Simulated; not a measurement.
# What HF and r²SCAN cost for CFGeO2

CFGeO2 (SMILES O=[C]1[O][Ge]1[F]) has 5 atoms, and is taken here as neutral and with spin multiplicity 2. A run at the r²SCAN-D4/def2-SVP level (88 basis functions) finished in 3.3 s, on 1 thread of an Intel Xeon Platinum 8488C (Sapphire Rapids).

Neighbour distances: Ge–F 1.81 Å, Ge–O 2.23 Å, Ge–C 2.31 Å, C–O 1.16 to 1.20 Å. Single points, run with an electronic-structure code. Settings: unrestricted. Each one ran with 1 thread of an Intel Xeon Platinum 8488C (Sapphire Rapids).

| Method | Basis | Energy (hartree) | Wall time | Notes |
| --- | --- | --- | --- | --- |
| r²SCAN-D4 | def2-SVP (88 functions) | −2364.79367 | 3.3 s | no search from other starts |
| HF | STO-3G (38 functions) | −2334.77453 | 0.75 s |  |

No ratio is drawn from the two times, since the runs differ in settings.

The r²SCAN-D4/def2-SVP run was launched with `dft run input.yaml --threads 1 --pin off --max-ram 2610MiB --events-out events.jsonl --progress --plain --runs-dir runs`.

Each time is the wall time of a single run on a host shared with other jobs, which makes it rough. The times of the program are those of a development build of December 2026. Unless noted, its times include a search for a lower state from other starts. Results belong to these settings; their convergence is not shown here.
